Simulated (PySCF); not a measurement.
# The cost of calculations on C2H4BClSi

C2H4BClSi (SMILES [SiH3]C#CBCl) has 9 atoms, and is taken here as neutral and with spin multiplicity 1. A run at the G₀W₀@B3LYP/ANO-RCC-VDZP level (98 basis functions) needed 2.2 min in PySCF, on 1 thread of an Arm Neoverse V1.

Neighbour distances include: B–Cl 1.70 Å, Si–C 1.85 Å, C–C 1.21 Å, B–C 1.50 Å. Single point, run with PySCF 2.14.0. Settings: ANO-RCC-VDZP (98 functions); sfX2C. G₀W₀@B3LYP took 2.2 min on 1 thread of an Arm Neoverse V1. Result: HOMO–LUMO gap 9.77 eV.

The GW gap is that between quasiparticle levels.

Neighbour distances include: B–Cl 1.70 Å, Si–C 1.85 Å, C–C 1.21 Å, B–C 1.50 Å. NMR calculation with field gradients and fields on a grid, computed with PySCF 2.14.0 (with in-house routines). Settings: pcSseg-1 (119 functions); density fitting. PBE0 took 22 s on 1 thread of an Arm Neoverse N1. Result: mean C shielding 57.5 ppm, mean H shielding 26.94 ppm, HOMO–LUMO gap 5.89 eV.

The G₀W₀@B3LYP/ANO-RCC-VDZP run was launched with `OMP_NUM_THREADS=1 python calc.py`.

Each time is the wall time of a single run on a host shared with other jobs, which makes it rough. The results hold for the settings shown, and need not be converged.
